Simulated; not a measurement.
# How long does PBE0 take for C48H34O16S8?

C48H34O16S8 (SMILES c1sc(-c2sc(-c3sc(-c4sc(-c5sc(-c6sc(-c7sc(-c8scc9c8OCCO9)c8c7OCCO8)c7c6OCCO7)c6c5OCCO6)c5c4OCCO5)c4c3OCCO4)c3c2OCCO3)c2c1OCCO2) has 106 atoms, and is taken here as neutral and with spin multiplicity 3, which need not be its ground state. A run at the PBE0-D4/def2-SVP level (1210 basis functions) finished in 35 s, on one NVIDIA H100 GPU and 11 threads of an AMD EPYC 7R13 (Zen 3). Every run below took under a minute.

Neighbour distances: C–S 1.74 to 1.76 Å, C–O 1.36 to 1.43 Å, C–C 1.38 to 1.53 Å, C–H 1.09 to 1.12 Å. Single points, computed with an electronic-structure code. Settings: def2-SVP (1210 functions); unrestricted; no search from other starts; density fitting. Each run used one NVIDIA H100 GPU and 11 threads of an AMD EPYC 7R13 (Zen 3).
- PBE-D4 (started from an earlier run): 11 s; energy −6230.62340 hartree
- PBE0-D4: 35 s; energy −6230.92456 hartree

No ratio is drawn from the two times, since the runs differ in settings.

The PBE0-D4 run was launched with `dft run in.yaml --threads 11 --pin off --events-out ev --progress --plain --max-ram 166912MiB --backend cuda --devices 0, --max-vram 75GiB`.

Each time is the wall time of a single run on a shared host, where other jobs can slow it. The program was a development build of December 2026, and later builds may differ in speed. The results hold for the settings shown, and need not be converged.
